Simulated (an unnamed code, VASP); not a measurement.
How long does r²SCAN take for BaBe2Te3?

The system is a crystal of composition BaBe2Te3. A relaxation of cell and atoms at the r²SCAN+rVV10 level (6 atoms, 6×6×2 k mesh) needed 51 min in VASP, with 1 MPI rank on an Intel Xeon.

Starting cell: 6 atoms, space group P3m1, edges of 4.177, 4.177 and 11.788 Å, angles of 90°, 90° and 120°, 29.68 Å³ per atom. Relaxation of cell and atoms, computed with VASP 6.6.1. Settings: plane waves to 660 eV with PAW (Ba_sv, Be, Te); a 6×6×2 k mesh; no spin polarisation. r²SCAN+rVV10 took 51 min with 1 MPI rank on an Intel Xeon. Result: relaxed volume 30.69 Å³/atom, gap 1.07 eV.

The time of r²SCAN+rVV10 includes a first relaxation with PBE, which took 6.9 min.

Starting cell: 6 atoms, space group P1, edges of 4.120, 4.112 and 11.856 Å, angles of 91.4°, 89.6° and 118.9°, 29.29 Å³ per atom. Relaxation of cell and atoms, run with the unnamed code. Settings: plane waves to 420 eV with PAW; a 6×6×2 k mesh; no spin polarisation; PBEsol. Result: relaxed volume 28.01 Å³/atom, gap 0.74 eV.

Each step of the r²SCAN+rVV10 run was launched with:
    mpirun -np 1 vasp_std > vasp.out

Each time is the wall time of a single run on a host shared with other jobs, which makes it rough. The unnamed code was a development build of December 2026. Gaps are read on the k mesh, which can miss the band edges. Results belong to these settings; their convergence is not shown here.
